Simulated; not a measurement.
# What PBEsol and r²SCAN cost for NOCl

The system is a crystal of composition NOCl. A relaxation of cell and atoms at the r²SCAN+rVV10 level (6 atoms, 6×6×6 k mesh) needed 3.9 min, on 2 threads of an Arm Neoverse V2. Every run below took under five minutes.

Starting cell: 6 atoms, space group R-3m, edges of 9.852 Å, angles of 23.7°, 22.65 Å³ per atom. Relaxation of cell and atoms, computed with an electronic-structure code. Further output: fields on a grid. Settings: plane waves to 500 eV with PAW; a 6×6×6 k mesh; no spin polarisation. r²SCAN+rVV10 took 3.9 min on 2 threads of an Arm Neoverse V2. Result: relaxed volume 19.99 Å³/atom, gap 1.50 eV.

Starting cell: 6 atoms, space group R-3m, edges of 7.558 Å, angles of 33.1°, 19.08 Å³ per atom. Relaxation of cell and atoms, run with an electronic-structure code. Settings: plane waves to 420 eV with PAW; a 6×6×6 k mesh; no spin polarisation. PBEsol took 1.8 min on 2 threads of an Arm Neoverse V2. Result: relaxed volume 22.65 Å³/atom, gap 1.55 eV.

The r²SCAN+rVV10 run was launched with `dft run input.yaml --threads 2 --pin off --max-ram 2211MiB --backend cpu --events-out ev --progress --plain --runs-dir out`.

Times are wall-clock times, each measured once on a host shared with other jobs, which makes it rough. The times of the program are those of a development build of December 2026. Gaps are read on the k mesh, which can miss the band edges. Results belong to these settings; their convergence is not shown here.
